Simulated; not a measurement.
# What HF and r²SCAN cost for C4H5F3O

C4H5F3O (SMILES FCC1(CF)OC1F) has 13 atoms, and is taken here as neutral and with spin multiplicity 1. A run at the r²SCAN-D4/def2-SVP level (137 basis functions) finished in 1.6 s, on 4 threads of an Arm Neoverse V2. Every run below took under ten seconds.

Neighbour distances: C–F 1.35 to 1.37 Å, C–O 1.37 to 1.41 Å, C–C 1.47 to 1.52 Å, C–H 1.09 to 1.10 Å. Single points, run with an electronic-structure code. Hardware for each run: 4 threads of an Arm Neoverse V2.

| Method | Basis | Energy (hartree) | Wall time | Notes |
| --- | --- | --- | --- | --- |
| r²SCAN-D4 | def2-SVP (137 functions) | −529.47052 | 1.6 s | no search from other starts |
| HF | STO-3G (45 functions) | −520.43905 | 0.16 s |  |

No cost ratio is given, since the runs differ in settings.

The r²SCAN-D4/def2-SVP run was launched with `dft run input.yaml --threads 4 --pin off --max-ram 7830MiB --events-out events.jsonl --progress --plain --runs-dir runs`.

Times are wall-clock times, each measured once on a shared host, where other jobs can slow it. The program was a development build of December 2026, and later builds may differ in speed. Unless noted, its times include a search for a lower state from other starts. The results hold for the settings shown, and need not be converged.
